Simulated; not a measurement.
# What HF and r²SCAN cost for InGaBNH6

InGaBNH6 has 10 atoms, and is taken here as neutral and with spin multiplicity 1. A run at the r²SCAN-D4/def2-SVP level (116 basis functions) finished in 3.3 s, on 2 threads of an Arm Neoverse V1. Every run below took under ten seconds.

Neighbour distances include: In–N 2.47 Å, Ga–N 2.10 Å, Ga–B 2.19 Å, N–H 1.02 Å. No bond of normal length joins InGaBNH5 and H, which come within 2.24 Å. Single points, computed with an electronic-structure code. Hardware for each run: 2 threads of an Arm Neoverse V1.

| Method | Basis | Energy (hartree) | Wall time | Notes |
| --- | --- | --- | --- | --- |
| r²SCAN-D4 | def2-SVP (116 functions) | −2197.88805 | 3.3 s | no search from other starts; core potential |
| HF | STO-3G (61 functions) | −7665.22907 | 1.8 s |  |

No ratio is drawn from the two times, since the runs differ in settings.

The r²SCAN-D4/def2-SVP run was launched with `dft run input.yaml --threads 2 --pin off --max-ram 4350MiB --events-out events.jsonl --progress --plain --runs-dir runs`.

Times are wall-clock times, each measured once on a host shared with other jobs, which makes it rough. The times of the program are those of a development build of December 2026. Unless noted, its times include a search for a lower state from other starts. Results belong to these settings; their convergence is not shown here.
